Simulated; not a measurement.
SiHSF2 at 2 levels of theory: results, times and hardware

SiHSF2 has 5 atoms, and is taken here with a charge of +1 and with spin multiplicity 1. A run at the r²SCAN-D4/def2-SVP level (69 basis functions) needed 3.3 s, on 1 thread of an AMD EPYC (Zen 3). Every run below took under ten seconds.

Neighbour distances: Si–S 2.17 Å, S–F 1.63 Å, F–H 0.94 Å. No bond of normal length joins SiSF and HF, which come within 2.39 Å. Single points, computed with an electronic-structure code. Each run used 1 thread of an AMD EPYC (Zen 3).

Method     Basis                    Energy (hartree)  HOMO–LUMO gap (eV)  Wall time  Notes
r²SCAN-D4  def2-SVP (69 functions)  −887.08955        2.57                3.3 s      no search from other starts
HF         STO-3G (29 functions)    −875.15955        –                   0.67 s

No ratio is drawn from the two times, since the runs differ in settings.

The r²SCAN-D4/def2-SVP run was launched with:
    dft run input.yaml --threads 1 --pin off --max-ram 2610MiB --events-out events.jsonl --progress --plain --runs-dir runs

Each time is the wall time of a single run on a host shared with other jobs, which makes it rough. The times of the program are those of a development build of December 2026. Unless noted, its times include a search for a lower state from other starts. The results hold for the settings shown, and need not be converged.
